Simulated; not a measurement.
# What PBE and r²SCAN cost for MoCu5

The system is a crystal of composition MoCu5. A run at the r²SCAN level (12 atoms, 12×12×2 k mesh) needed 82 s, on 1 thread of an Intel Xeon Platinum 8488C (Sapphire Rapids). Every run below took under five minutes.

Cell: 12 atoms, space group P-3m1, edges of 2.643, 2.643 and 25.504 Å, angles of 90°, 90° and 120°, 12.86 Å³ per atom. Single points with forces and stress, run with an electronic-structure code. Settings: no spin polarisation. Hardware for each run: 1 thread of an Intel Xeon Platinum 8488C (Sapphire Rapids).

| Method | Basis | k mesh | Gap (eV) | Pressure (GPa) | Largest force (eV/Å) | Wall time |
| --- | --- | --- | --- | --- | --- | --- |
| PBE | PAW, 420 eV | 12×12×1 | none | 0.0 | 0.025 | 17 s |
| r²SCAN | PAW, 500 eV | 12×12×2 | none | −5.4 | 0.087 | 82 s |

No ratio is drawn from the two times, since the runs differ in settings.

The r²SCAN run was launched with `dft run input.yaml --threads 1 --pin off --max-ram 2560MiB --backend cpu --events-out ev --progress --plain --runs-dir out`.

Times are wall-clock times, each measured once on a shared host, where other jobs can slow it. The program was a development build of December 2026, and later builds may differ in speed. The results hold for the settings shown, and need not be converged.
